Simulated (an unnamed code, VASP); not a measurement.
# Timings for La8Al8O25: r²SCANh

The system is a supercell of composition La8Al8O25. A run at the r²SCANh level (41 atoms, 1×1×1 k mesh) needed 25 s in the unnamed code, on 8 threads of an Arm Neoverse V2.

Starting cell: 41 atoms, edges of 5.395, 10.789 and 10.789 Å, angles of 60.2°, 10.88 Å³ per atom. Relaxation of the atoms, run with VASP 6.6.1. Settings: plane waves to 520 eV with PAW (Al, La, O); a 1×1×1 k mesh; no spin polarisation. PBE result: gap 4.71 eV.

A busy host probably lengthened the run of PBE.

Cell: 41 atoms, edges of 5.395, 10.789 and 10.789 Å, angles of 60.2°, 10.88 Å³ per atom. Its atoms' positions may differ from those above. Single point with forces, run with the unnamed code. Settings: plane waves to 500 eV with PAW (an earlier set); a 1×1×1 k mesh; no spin polarisation. r²SCANh took 25 s on 8 threads of an Arm Neoverse V2. Result: gap 6.18 eV, largest force 0.788 eV/Å.

The forces show that the atoms are well away from equilibrium.

The r²SCANh run was launched with `dft run input.yaml --threads 8 --pin off --max-ram 18841MiB --backend cpu --events-out ev --progress --plain --runs-dir out`.

Times are wall-clock times, each measured once on a host shared with other jobs, which makes it rough. The times of the unnamed code are those of a development build of December 2026. Gaps lie between the cell's highest filled and lowest empty level on the k mesh. The 1×1×1 mesh is coarse, and a denser one would cost more. Results belong to these settings; their convergence is not shown here.
